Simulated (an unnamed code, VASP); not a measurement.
# Al2SbP: results and run times by method

The system is a crystal of composition Al2SbP. A run at the G₀W₀@PBE level (4 atoms, 6×6×2 k mesh) finished in 41 min in VASP, with 1 MPI rank on an Intel Xeon.

Cell: 4 atoms, space group P3m1, edges of 4.104, 4.104 and 6.784 Å, angles of 90°, 90° and 120°, 24.74 Å³ per atom. Single points, computed with VASP 6.6.1. Settings: no spin polarisation.

| Method | Basis | k mesh | Gap (eV) | Pressure (GPa) | Largest force (eV/Å) | Wall time | Hardware | Notes |
| --- | --- | --- | --- | --- | --- | --- | --- | --- |
| PBE | PAW (Al, P, Sb), 500 eV | 6×6×2 | 0.30 | 1.4 | 0.068 | 17 s | 1 MPI rank, AMD EPYC (Zen 5) | also forces and stress |
| r²SCAN | PAW (Al, P, Sb), 550 eV | 6×6×2 | 0.73 | 0.0 | 0.028 | 58 s | 1 MPI rank, AMD EPYC (Zen 5) | also forces, stress and fields on a grid |
| HSE06 | PAW (Al, P, Sb), 400 eV | 6×6×2 | 0.96 | −0.6 | 0.075 | 13 min | 1 MPI rank, Intel Xeon | also forces and stress |
| PBE0 | PAW (Al, P, Sb), 400 eV | 6×6×4 | 1.62 | −0.7 | 0.055 | 32 min | 1 MPI rank, Intel Xeon | also forces, stress and fields on a grid |
| G₀W₀@PBE | PAW (Al_GW, P_GW, Sb_d_GW), 500 eV | 6×6×2 | 0.95 | – | – | 41 min | 1 MPI rank, Intel Xeon | 272 bands; screening to 60 eV; PRECFOCK = Fast |
| G₀W₀@PBEsol | PAW (Al_GW, P_GW, Sb_d_GW), 500 eV | 6×6×2 | 0.91 | – | – | 30 min | 1 MPI rank, Intel Xeon | 144 bands; screening to 100 eV; PRECFOCK = Fast |

No ratio to PBE is drawn for the higher levels, since the runs differ in hardware or settings. The 0.95 eV of G₀W₀@PBE is a quasiparticle gap; its starting point has 0.31 eV. The times of r²SCAN, HSE06 and PBE0 include a first step with PBE, which took 13 s, 15 s and 14 s. Of the 30 min for G₀W₀@PBEsol, the GW step itself took 22 min.

The cell is the same as above. Single points, computed with the unnamed code. Settings: no spin polarisation.

| Method | Basis | k mesh | Gap (eV) | Pressure (GPa) | Largest force (eV/Å) | Notes |
| --- | --- | --- | --- | --- | --- | --- |
| PBE | PAW, 420 eV | 12×12×4 | 0.33 | 1.2 | 0.062 | also forces, stress, bands on a path and fields on a grid |
| r²SCAN | PAW, 500 eV | 12×12×4 | 0.75 | 0.0 | 0.008 | also forces, stress and bands on a path |
| HSE06 | PAW, 420 eV | 6×6×2 | 0.95 | −0.3 | 0.037 | also forces and stress |
| G₀W₀@PBE | PAW, 420 eV | 6×6×2 | 1.07 | – | – | 372 empty bands; screening to 140 eV; contour deformation |

No ratio to PBE is drawn for r²SCAN, HSE06 or G₀W₀@PBE, since the runs differ in hardware or settings. The 1.07 eV of G₀W₀@PBE is a quasiparticle gap; its starting point has 0.32 eV.

Starting cell: 8 atoms, space group P3m1, edges of 4.132, 4.132 and 13.649 Å, angles of 90°, 90° and 120°, 25.23 Å³ per atom. Relaxation of cell and atoms, run with VASP 6.6.1. Settings: plane waves to 550 eV with PAW (Al, P, Sb); a 6×6×2 k mesh; no spin polarisation. r²SCAN took 16 min with 1 MPI rank on an Intel Xeon (Emerald Rapids). Result: relaxed volume 24.76 Å³/atom, gap 0.64 eV.

The time of r²SCAN includes a first relaxation with PBE, which took 2.6 min.

Each step of the G₀W₀@PBE (VASP) run was launched with `mpirun -np 1 vasp_std > vasp.out`.

Each time is the wall time of a single run on a host shared with other jobs, which makes it rough. Gaps are read on the k mesh, which can miss the band edges. The results hold for the settings shown, and need not be converged.
